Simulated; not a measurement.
# Hf7SiO16 at 3 levels of theory: results, times and hardware

The system is a periodic cell of composition Hf7SiO16. A relaxation of cell and atoms at the r²SCAN level (24 atoms, 2×4×4 k mesh) needed 54 s, on 8 threads of an Intel Xeon 6975P-C (Granite Rapids).

Starting cell: 24 atoms, space group P4/mmm, edges of 10.064, 5.032 and 5.032 Å, angles of 90°, 10.62 Å³ per atom. Relaxations of cell and atoms, computed with an electronic-structure code. Settings: a 2×4×4 k mesh; no spin polarisation.

| Method | Basis | Relaxed volume (Å³/atom) | Gap (eV) | Wall time | Hardware |
| --- | --- | --- | --- | --- | --- |
| PBE | PAW (an earlier set), 420 eV | 10.71 | 0.66 | 42 s | 10 threads, Intel Xeon at 2.6 GHz (Ice Lake) |
| PBEsol | PAW (an earlier set), 420 eV | 10.39 | 0.63 | 47 s | 10 threads, Intel Xeon at 2.6 GHz (Ice Lake) |
| r²SCAN | PAW (an earlier set), 500 eV | 10.45 | 1.24 | 54 s | 8 threads, Intel Xeon 6975P-C (Granite Rapids) |

No ratio to PBE is drawn for r²SCAN, since the runs differ in hardware and settings.

The r²SCAN run was launched with `dft run input.yaml --threads 8 --pin off --max-ram 24576MiB --backend cpu --events-out ev --progress --plain --runs-dir out`.

Each time is the wall time of a single run on a host shared with other jobs, which makes it rough. The program was a development build of December 2026, and later builds may differ in speed. Gaps are read on the k mesh, which can miss the band edges. Results belong to these settings; their convergence is not shown here.
